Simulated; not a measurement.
# Timings for CH6CaOSi: HF and r²SCAN

CH6CaOSi (SMILES C[SiH]1[OH+][CaH-]1) has 10 atoms, and is taken here as neutral and with spin multiplicity 1. A run at the r²SCAN-D4/def2-SVP level (100 basis functions) needed 2.4 s, on 2 threads of an Arm Neoverse V1. Every run below took under ten seconds.

Neighbour distances include: Ca–Si 2.62 Å, Ca–O 2.66 Å, Si–O 1.71 Å, Si–C 1.93 Å. Single points, computed with an electronic-structure code. Hardware for each run: 2 threads of an Arm Neoverse V1.
- r²SCAN-D4 (def2-SVP, 100 functions; no search from other starts): 2.4 s; energy −1083.62019 hartree
- HF (STO-3G, 38 functions): 0.18 s; energy −1070.26020 hartree

No cost ratio is given, since the runs differ in settings.

The r²SCAN-D4/def2-SVP run was launched with `dft run input.yaml --threads 2 --pin off --max-ram 4350MiB --events-out events.jsonl --progress --plain --runs-dir runs`.

Each time is the wall time of a single run on a host shared with other jobs, which makes it rough. The times of the program are those of a development build of December 2026. Unless noted, its times include a search for a lower state from other starts. The results hold for the settings shown, and need not be converged.
